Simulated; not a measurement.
How long does CCSD(T) take for C4H5ClOS?

C4H5ClOS (SMILES C=C(Cl)C(O)C=S) has 12 atoms, and is taken here as neutral and with spin multiplicity 1. A run at the CCSD(T)/def2-SVP level (131 basis functions) needed 54 s, on 2 threads of an Intel Xeon at 2.5 GHz (Skylake/Cascade Lake). Every run below took under a minute.

Neighbour distances include: C–Cl 1.75 Å, C–S 1.63 Å, C–O 1.39 Å, C–C 1.34 to 1.53 Å. Single points, computed with an electronic-structure code. Each one ran with 2 threads of an Intel Xeon at 2.5 GHz (Skylake/Cascade Lake).

Method   Basis                       Energy (hartree)  Correlation energy (hartree)  Wall time  Notes
MP2      def2-TZVPP (309 functions)  −1087.57631       −1.24921                      38 s       15 frozen orbitals
CCSD(T)  def2-SVP (131 functions)    −1086.84754       −1.08106                      54 s       15 frozen orbitals

No cost ratio is given, since the runs differ in settings.

Another geometry was used too. Neighbour distances include: C–Cl 1.73 Å, C–S 1.61 Å, C–O 1.39 Å, C–C 1.32 to 1.53 Å. Single point, computed with an electronic-structure code. Settings: def2-SVP (131 functions); no search from other starts. r²SCAN-D4 took 6.3 s on 2 threads of an Intel Xeon at 2.5 GHz (Skylake/Cascade Lake). Result: energy −1088.37359 hartree, HOMO–LUMO gap 2.70 eV.

The CCSD(T)/def2-SVP run was launched with:
    dft run input.yaml --threads 2 --pin off --max-ram 5220MiB --events-out events.jsonl --progress --plain --runs-dir runs

Each time is the wall time of a single run on a host shared with other jobs, which makes it rough. The times of the program are those of a development build of December 2026. Unless noted, its times include a search for a lower state from other starts. The results hold for the settings shown, and need not be converged.
